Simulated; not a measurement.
Th2PtSi3: results and run times by method

The system is a crystal of composition Th2PtSi3. A run at the PBE0 level (6 atoms, 6×6×6 k mesh) finished in 4.1 min, on 8 threads of an Arm Neoverse V1. Every run below took under five minutes.

Cell: 6 atoms, space group Imm2, edges of 7.675 Å, angles of 148°, 148.2° and 45.7°, 20.97 Å³ per atom. Single points with forces, stress, populations and fields on a grid, computed with an electronic-structure code. Settings: plane waves to 420 eV with PAW; a 6×6×6 k mesh; no spin polarisation. Hardware for each run: 8 threads of an Arm Neoverse V1.

Method  Gap (eV)  Pressure (GPa)  Largest force (eV/Å)  Wall time  Notes
PBE     none      −0.1            0.101                 4.7 s
PBE0    none      −2.0            0.274                 4.1 min    also DOS

No cost ratio is given, since the runs differ in settings.

The PBE0 run was launched with:
    dft run input.yaml --threads 8 --pin off --max-ram 12288MiB --backend cpu --events-out ev --progress --plain --runs-dir out

Times are wall-clock times, each measured once on a host shared with other jobs, which makes it rough. The program was a development build of December 2026, and later builds may differ in speed. Results belong to these settings; their convergence is not shown here.
